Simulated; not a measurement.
# How long does r²SCAN take for Ba3SrO4?

The system is a crystal of composition Ba3SrO4. A run at the r²SCAN level (8 atoms, 4×4×6 k mesh) finished in 16 s, on 2 threads of an Arm Neoverse V2. Every run below took under a minute.

Cell: 8 atoms, space group Cmmm, edges of 6.679, 6.679 and 3.853 Å, angles of 90°, 90° and 109.4°, 20.26 Å³ per atom. Single points with forces, stress and bands on a path, run with an electronic-structure code. Settings: a 4×4×6 k mesh; no spin polarisation. Each one ran with 2 threads of an Arm Neoverse V2.
- PBE (plane waves to 420 eV with PAW): 8.3 s; gap 2.10 eV, pressure 1.3 GPa, largest force 0.030 eV/Å
- r²SCAN (plane waves to 500 eV with PAW): 16 s; gap 2.44 eV, pressure 0.0 GPa, largest force 0.003 eV/Å

No cost ratio is given, since the runs differ in settings.

The r²SCAN run was launched with `dft run input.yaml --threads 2 --pin off --max-ram 3686MiB --backend cpu --events-out ev --progress --plain --runs-dir out`.

Times are wall-clock times, each measured once on a shared host, where other jobs can slow it. The program was a development build of December 2026, and later builds may differ in speed. Gaps are read on the k mesh, which can miss the band edges. Results belong to these settings; their convergence is not shown here.
